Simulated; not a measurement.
# Timings for AlBSnH3F2: PBE0, CCSD(T) and more

AlBSnH3F2 has 8 atoms, and is taken here with a charge of +1 and with spin multiplicity 1. A run at the CCSD(T)/def2-SVP level (101 basis functions) finished in 9.6 s, on 2 threads of an Intel Xeon Platinum 8259CL (Cascade Lake).

Neighbour distances include: Al–Sn 3.20 Å, Sn–F 2.22 Å, B–Sn 2.45 Å, Al–F 1.64 to 1.79 Å. Single points, computed with an electronic-structure code. Settings: core potential. Each run used 2 threads of an Intel Xeon Platinum 8259CL (Cascade Lake).
- PBE0 (def2-TZVPD, 243 functions; also forces): 11 s; energy −682.72583 hartree, HOMO–LUMO gap 4.96 eV
- MP2 (def2-TZVPP, 227 functions; 12 frozen orbitals): 7.2 s; energy −681.57111 hartree, correlation energy −0.99686 hartree
- CCSD(T) (def2-SVP, 101 functions; 12 frozen orbitals): 9.6 s; energy −680.86951 hartree, correlation energy −0.67169 hartree

No ratio to PBE0/def2-TZVPD is drawn for MP2/def2-TZVPP or CCSD(T)/def2-SVP, since the runs differ in settings.

The CCSD(T)/def2-SVP run was launched with `dft run input.yaml --threads 2 --pin off --max-ram 4350MiB --events-out events.jsonl --progress --plain --runs-dir runs`.

Times are wall-clock times, each measured once on a host shared with other jobs, which makes it rough. The program was a development build of December 2026, and later builds may differ in speed. Unless noted, its times include a search for a lower state from other starts. Results belong to these settings; their convergence is not shown here.
